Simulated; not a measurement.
# The cost of calculations on WSi23O48

The system is a supercell of composition WSi23O48. A run at the HSE06 level (72 atoms, 1×1×1 k mesh) needed 22 s, on one NVIDIA H100 GPU and 4 threads of an AMD EPYC 7R13 (Zen 3).

Cell: 72 atoms, edges of 9.902, 9.902 and 10.886 Å, angles of 90°, 90° and 120°, 12.84 Å³ per atom. Single points with forces, populations and analysis of states, computed with an electronic-structure code. Settings: no spin polarisation. Each one ran with one NVIDIA H100 GPU and 4 threads of an AMD EPYC 7R13 (Zen 3).

| Method | Basis | k mesh | Gap (eV) | Largest force (eV/Å) | Wall time | Notes |
| --- | --- | --- | --- | --- | --- | --- |
| PBE | PAW, 420 eV | 1×1×1 shifted | 1.27 | 0.299 | 3.6 s | symmetry off |
| r²SCAN | PAW, 500 eV | 1×1×1 shifted | 1.72 | 0.478 | 5.7 s | symmetry off |
| HSE06 | PAW, 420 eV | 1×1×1 | 2.78 | 0.451 | 22 s |  |

No ratio to PBE is drawn for r²SCAN or HSE06, since the runs differ in settings.

The HSE06 run was launched with `dft run in.yaml --threads 4 --pin off --max-ram 42750MiB --runs-dir r --events-out ev --progress --plain --backend cuda --devices 0, --max-vram 37GiB`.

Each time is the wall time of a single run on a host shared with other jobs, which makes it rough. Other jobs may have used the GPU too. The program was a development build of December 2026, and later builds may differ in speed. Gaps lie between the cell's highest filled and lowest empty level on the k mesh. The 1×1×1 mesh is coarse, and a denser one would cost more. The results hold for the settings shown, and need not be converged.
